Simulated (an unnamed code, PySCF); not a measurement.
# The cost of calculations on C4H2F4O

C4H2F4O (SMILES O=CC(F)=CC(F)(F)F) has 11 atoms, and is taken here as neutral and with spin multiplicity 1. An NMR calculation at the mPW1PW91/pcSseg-1 level (163 basis functions) finished in PySCF.

Neighbour distances: C–F 1.34 Å, C–O 1.19 Å, C–C 1.33 to 1.50 Å, C–H 1.08 to 1.10 Å. Single points, run with the unnamed code. Each one ran with 4 threads of an Arm Neoverse V1.

| Method | Basis | Energy (hartree) | Wall time | Notes |
| --- | --- | --- | --- | --- |
| r²SCAN-D4 | def2-SVP (136 functions) | −627.41941 | 1.8 s | no search from other starts |
| HF | STO-3G (47 functions) | −616.71387 | 0.20 s |  |

No cost ratio is given, since the runs differ in settings.

Neighbour distances: C–F 1.34 Å, C–O 1.19 Å, C–C 1.33 to 1.50 Å, C–H 1.08 to 1.10 Å. NMR calculation, run with PySCF 2.14.0 (with in-house routines). Settings: pcSseg-1 (163 functions); density fitting; continuum solvent, tetrahydrofuran; mPW1PW91. Result: mean C shielding 32.9 ppm, mean H shielding 23.63 ppm, HOMO–LUMO gap 5.67 eV.

The r²SCAN-D4/def2-SVP run was launched with `dft run input.yaml --threads 4 --pin off --max-ram 7830MiB --events-out events.jsonl --progress --plain --runs-dir runs`.

Times are wall-clock times, each measured once on a shared host, where other jobs can slow it. The times of the unnamed code are those of a development build of December 2026. Unless noted, its times include a search for a lower state from other starts. The results hold for the settings shown, and need not be converged.
